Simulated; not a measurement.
# How long does CCSD(T) take for C3H9FGeO3?

C3H9FGeO3 has 17 atoms, and is taken here as neutral and with spin multiplicity 1. A run at the CCSD(T)/def2-TZVPP level needed 22 s, on one NVIDIA H100 GPU and 4 threads of an AMD EPYC 7R13 (Zen 3). Every run below took under a minute.

Neighbour distances: Ge–F 1.74 Å, Ge–O 1.74 Å, C–O 1.41 Å, C–H 1.10 Å. Single points, computed with an electronic-structure code. Settings: def2-TZVPP.

| Method | Energy (hartree) | Dipole (D) | Wall time | Hardware | Notes |
| --- | --- | --- | --- | --- | --- |
| LDA | −2516.00256 | 0.23 | 3.0 s | 8 threads, Intel Xeon Platinum 8259CL (Cascade Lake) | also forces |
| PBE-D4 | −2521.72485 | 0.26 | 3.7 s | 8 threads, Intel Xeon Platinum 8259CL (Cascade Lake) | also forces |
| B97M-V | −2522.03724 | 0.28 | 11 s | 8 threads, Intel Xeon Platinum 8259CL (Cascade Lake) | also forces |
| r²SCAN-D4 | −2522.30136 | 0.25 | 5.4 s | 8 threads, Intel Xeon Platinum 8259CL (Cascade Lake) | also forces |
| B3LYP-D4 | −2522.60256 | 0.23 | 7.8 s | 8 threads, Intel Xeon Platinum 8259CL (Cascade Lake) | also forces |
| PBE0-D4 | −2521.79439 | 0.24 | 7.6 s | 8 threads, Intel Xeon Platinum 8259CL (Cascade Lake) | also forces |
| ωB97M-V | −2522.25990 | 0.21 | 15 s | 8 threads, Intel Xeon Platinum 8259CL (Cascade Lake) | also forces |
| B2PLYP | −2521.85775 | – | 10 s | 8 threads, Intel Xeon Platinum 8259CL (Cascade Lake) |  |
| MP2 | −2520.25212 | – | 8.7 s | 8 threads, Intel Xeon Platinum 8259CL (Cascade Lake) |  |
| CCSD(T) | −2520.35135 | – | 22 s | 1 × NVIDIA H100 + 4 threads, AMD EPYC 7R13 (Zen 3) |  |

At the same numerical settings on the same kind of machine, r²SCAN-D4 took about 1.5 times as long as PBE-D4, and ωB97M-V about 4.0 times. No ratio to PBE-D4 is drawn for B2PLYP, MP2 or CCSD(T), since the runs differ in hardware or settings.

The MP2 run was launched with `dft run input.yaml --threads 8 --pin off --max-ram 18432MiB --backend cpu --events-out ev --progress --plain --runs-dir out`.

Times are wall-clock times, each measured once on a shared host, where other jobs can slow it. Other jobs may have used the GPU too. The times of the program are those of a development build of December 2026. Unless noted, its times include a search for a lower state from other starts. The results hold for the settings shown, and need not be converged.
